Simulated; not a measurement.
# Timings for C3H7FSi2: r²SCAN, CCSD(T) and more

C3H7FSi2 (SMILES C[SiH2]C#C[SiH2]F) has 13 atoms, and is taken here as neutral and with spin multiplicity 1. A run at the CCSD(T)/def2-SVP level (127 basis functions) finished in 20 s, on 2 threads of an Intel Xeon at 2.7 GHz.

Neighbour distances include: Si–F 1.63 Å, Si–C 1.83 to 1.88 Å, C–C 1.23 Å, Si–H 1.48 to 1.49 Å. Single points, computed with an electronic-structure code. Each run used 2 threads of an Intel Xeon at 2.7 GHz.

| Method | Basis | Energy (hartree) | Correlation energy (hartree) | Wall time | Notes |
| --- | --- | --- | --- | --- | --- |
| MP2 | def2-TZVPP (306 functions) | −796.10581 | −0.96692 | 14 s | 14 frozen orbitals |
| CCSD(T) | def2-SVP (127 functions) | −795.51890 | −0.85255 | 20 s | 14 frozen orbitals |

No cost ratio is given, since the runs differ in settings.

Another geometry was used too. Neighbour distances include: Si–F 1.61 Å, Si–C 1.85 to 1.90 Å, C–C 1.21 Å, Si–H 1.46 to 1.47 Å. Single point, run with an electronic-structure code. Settings: def2-SVP (127 functions); no search from other starts. r²SCAN-D4 took 2.4 s on 2 threads of an Intel Xeon at 2.7 GHz. Result: energy −796.85410 hartree.

The CCSD(T)/def2-SVP run was launched with `dft run input.yaml --threads 2 --pin off --max-ram 4350MiB --events-out events.jsonl --progress --plain --runs-dir runs`.

Each time is the wall time of a single run on a shared host, where other jobs can slow it. The program was a development build of December 2026, and later builds may differ in speed. Unless noted, its times include a search for a lower state from other starts. The results hold for the settings shown, and need not be converged.
